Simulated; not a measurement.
# Pt3Ni at 3 levels of theory: results, times and hardware

The system is a crystal of composition Pt3Ni. A relaxation of cell and atoms at the r²SCAN level (4 atoms, 12×12×12 k mesh) needed 7.5 min, on 1 thread of an Arm Neoverse V1. Every run below took under ten minutes.

Starting cell: 4 atoms, space group Pm-3m, edges of 3.855 Å, angles of 90°, 14.32 Å³ per atom. Relaxations of cell and atoms, run with an electronic-structure code. Further output: populations. Settings: a 12×12×12 k mesh; spin-polarised.
- PBE (plane waves to 420 eV with PAW): 70 s on 2 threads of an Arm Neoverse V1; relaxed volume 14.57 Å³/atom, no gap, net moment 1.07 μB
- PBEsol (plane waves to 420 eV with PAW): 84 s on 1 thread of an Intel Xeon 6975P-C (Granite Rapids); relaxed volume 13.98 Å³/atom, no gap, net moment 0.98 μB
- r²SCAN (plane waves to 500 eV with PAW): 7.5 min on 1 thread of an Arm Neoverse V1; relaxed volume 14.29 Å³/atom, no gap, net moment 1.61 μB

No ratio to PBE is drawn for r²SCAN, since the runs differ in hardware and settings.

The r²SCAN run was launched with `dft run input.yaml --threads 1 --pin off --max-ram 2560MiB --backend cpu --events-out ev --progress --plain --runs-dir out`.

Each time is the wall time of a single run on a host shared with other jobs, which makes it rough. The times of the program are those of a development build of December 2026. With spin, its times can include a search for a lower state. Some runs may not have reached the lowest state. Results belong to these settings; their convergence is not shown here.
